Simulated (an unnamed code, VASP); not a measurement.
# ZrB2: results and run times by method

The system is a crystal of composition ZrB2. A relaxation of cell and atoms at the r²SCAN level (3 atoms, 6×6×6 k mesh) took 9.2 min in VASP, with 1 MPI rank on an Intel Xeon Platinum 8488C (Sapphire Rapids).

Starting cell: 3 atoms, space group Fmmm, edges of 5.102, 4.672 and 3.060 Å, angles of 79.6°, 64.2° and 36.2°, 12.24 Å³ per atom. Relaxation of cell and atoms, computed with VASP 6.6.1. Settings: plane waves to 600 eV with PAW (B, Zr_sv); a 6×6×6 k mesh; no spin polarisation. r²SCAN took 9.2 min with 1 MPI rank on an Intel Xeon Platinum 8488C (Sapphire Rapids). Result: relaxed volume 12.49 Å³/atom, no gap.

The time of r²SCAN includes a first step with PBE, which took 25 s.

Starting cell: 6 atoms, space group Cmcm, edges of 4.449, 4.449 and 4.355 Å, angles of 90°, 90° and 53.9°, 11.61 Å³ per atom. Relaxation of cell and atoms, run with the unnamed code. Settings: plane waves to 420 eV with PAW; a 5×5×4 k mesh; no spin polarisation; PBE. Result: relaxed volume 12.07 Å³/atom, no gap.

Each step of the r²SCAN run was launched with `mpirun -np 1 vasp_std > vasp.out`.

Times are wall-clock times, each measured once on a shared host, where other jobs can slow it. The unnamed code was a development build of December 2026. Results belong to these settings; their convergence is not shown here.
